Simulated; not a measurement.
# AlSiHOF: results and run times by method

AlSiHOF (SMILES F[Si][O][AlH]) has 5 atoms, and is taken here as neutral and with spin multiplicity 2. A run at the MP2/def2-TZVPP level (160 basis functions) finished in 23 s, on 1 thread of an AMD EPYC (Zen 3). Every run below took under a minute.

Neighbour distances: Si–F 1.63 Å, Si–O 1.64 Å, Al–O 1.73 Å, Al–H 1.61 Å. Single points, run with an electronic-structure code. Settings: unrestricted. Each run used 1 thread of an AMD EPYC (Zen 3).

| Method | Basis | Energy (hartree) | Correlation energy (hartree) | Dipole (D) | Wall time | Notes |
| --- | --- | --- | --- | --- | --- | --- |
| PBE0 | def2-TZVPD (175 functions) | −707.36328 | – | 1.85 | 32 s | also forces |
| MP2 | def2-TZVPP (160 functions) | −706.57744 | −0.63429 | – | 23 s | 12 frozen orbitals |
| CCSD(T) | def2-SVP (69 functions) | −706.04274 | −0.52188 | – | 17 s | 12 frozen orbitals |

No ratio to PBE0/def2-TZVPD is drawn for MP2/def2-TZVPP or CCSD(T)/def2-SVP, since the runs differ in settings.

Another geometry was used too. Neighbour distances: Si–F 1.63 Å, Si–O 1.62 Å, Al–O 1.68 Å, Al–H 1.59 Å. Single point, run with an electronic-structure code. Settings: def2-SVP (69 functions); unrestricted; no search from other starts. r²SCAN-D4 took 9.7 s on 1 thread of an AMD EPYC (Zen 3). Result: energy −707.22576 hartree.

The MP2/def2-TZVPP run was launched with `dft run input.yaml --threads 1 --pin off --max-ram 2610MiB --events-out events.jsonl --progress --plain --runs-dir runs`.

Each time is the wall time of a single run on a host shared with other jobs, which makes it rough. The program was a development build of December 2026, and later builds may differ in speed. Unless noted, its times include a search for a lower state from other starts. The results hold for the settings shown, and need not be converged.
